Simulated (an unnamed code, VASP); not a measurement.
# The cost of calculations on CrRu2Ge

The system is a crystal of composition CrRu2Ge. A relaxation of cell and atoms at the r²SCAN level (4 atoms, 14×14×14 k mesh) needed 5.7 min in the unnamed code, on 1 thread of an Intel Xeon Platinum 8259CL (Cascade Lake).

Starting cell: 4 atoms, space group Fm-3m, edges of 4.247 Å, angles of 60°, 13.54 Å³ per atom. Relaxation of cell and atoms, run with the unnamed code. Further output: populations. Settings: plane waves to 500 eV with PAW; a 14×14×14 k mesh; spin-polarised. r²SCAN took 5.7 min on 1 thread of an Intel Xeon Platinum 8259CL (Cascade Lake). Result: relaxed volume 13.26 Å³/atom, no gap, net moment 2.03 μB.

The cell is the same as at the start above. Single point with populations, computed with VASP 6.6.1. Settings: plane waves to 500 eV with PAW (Cr_pv, Ge_d, Ru_pv); a 6×6×6 k mesh; spin-polarised; PBE. Result: no gap, pressure 0.0 GPa, net moment 2.03 μB.

A busy host probably lengthened the run of PBE.

The r²SCAN run was launched with `dft run input.yaml --threads 1 --pin off --max-ram 2560MiB --backend cpu --events-out ev --progress --plain --runs-dir out`.

Times are wall-clock times, each measured once on a shared host, where other jobs can slow it. The times of the unnamed code are those of a development build of December 2026. With spin, its times can include a search for a lower state. Some runs may not have reached the lowest state. Results belong to these settings; their convergence is not shown here.
